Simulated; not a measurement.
# GaNHSF: results and run times by method

GaNHSF (SMILES [F][Ga+][N-]S) has 5 atoms, and is taken here as neutral and with spin multiplicity 3, which need not be its ground state. A run at the r²SCAN-D4/def2-SVP level (83 basis functions) finished in 2.8 s, on 1 thread of an Intel Xeon Platinum 8488C (Sapphire Rapids).

Neighbour distances: Ga–F 1.82 Å, Ga–N 2.05 Å, N–S 1.58 Å, S–H 1.37 Å. Single points, run with an electronic-structure code. Settings: unrestricted. Hardware for each run: 1 thread of an Intel Xeon Platinum 8488C (Sapphire Rapids).
- r²SCAN-D4 (def2-SVP, 83 functions; no search from other starts): 2.8 s; energy −2477.60029 hartree
- HF (STO-3G, 38 functions): 6.9 s; energy −2446.44181 hartree

No ratio is drawn from the two times, since the runs differ in settings.

The r²SCAN-D4/def2-SVP run was launched with `dft run input.yaml --threads 1 --pin off --max-ram 2610MiB --events-out events.jsonl --progress --plain --runs-dir runs`.

Each time is the wall time of a single run on a shared host, where other jobs can slow it. The program was a development build of December 2026, and later builds may differ in speed. Unless noted, its times include a search for a lower state from other starts. Results belong to these settings; their convergence is not shown here.
